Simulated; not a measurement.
# What PBE and MP2 cost for B5N4

B5N4 has 9 atoms, and is taken here with a charge of +1 and with spin multiplicity 1. A run at the MP2/def2-TZVP level (279 basis functions) needed 12 s, on 4 threads of an Intel Xeon 6975P-C (Granite Rapids), building on an earlier run. Every run below took under a minute.

Neighbour distances: B–N 1.27 to 1.35 Å, B–B 1.63 Å. Single points, run with an electronic-structure code. Settings: def2-TZVP (279 functions); no search from other starts; started from an earlier run. Each one ran with 4 threads of an Intel Xeon 6975P-C (Granite Rapids).
- PBE-D4 (also forces): 4.2 s; energy −342.59200 hartree
- r²SCAN-D4: 11 s; energy −342.81522 hartree
- PBE0-D4: 34 s; energy −342.55905 hartree, HOMO–LUMO gap 0.37 eV
- ωB97M-V: 13 s; energy −342.85155 hartree, HOMO–LUMO gap 1.46 eV
- ωB97X-V: 12 s; energy −342.82113 hartree, HOMO–LUMO gap 1.45 eV
- MP2 (9 frozen orbitals): 12 s; energy −342.04465 hartree, correlation energy −1.08621 hartree

No ratio to PBE-D4 is drawn for the higher levels, since the runs differ in settings.

The MP2 run was launched with `dft run in.yaml --threads 4 --pin off --events-out ev --progress --plain --max-ram 4787MiB`.

Times are wall-clock times, each measured once on a host shared with other jobs, which makes it rough. The program was a development build of December 2026, and later builds may differ in speed. The results hold for the settings shown, and need not be converged.
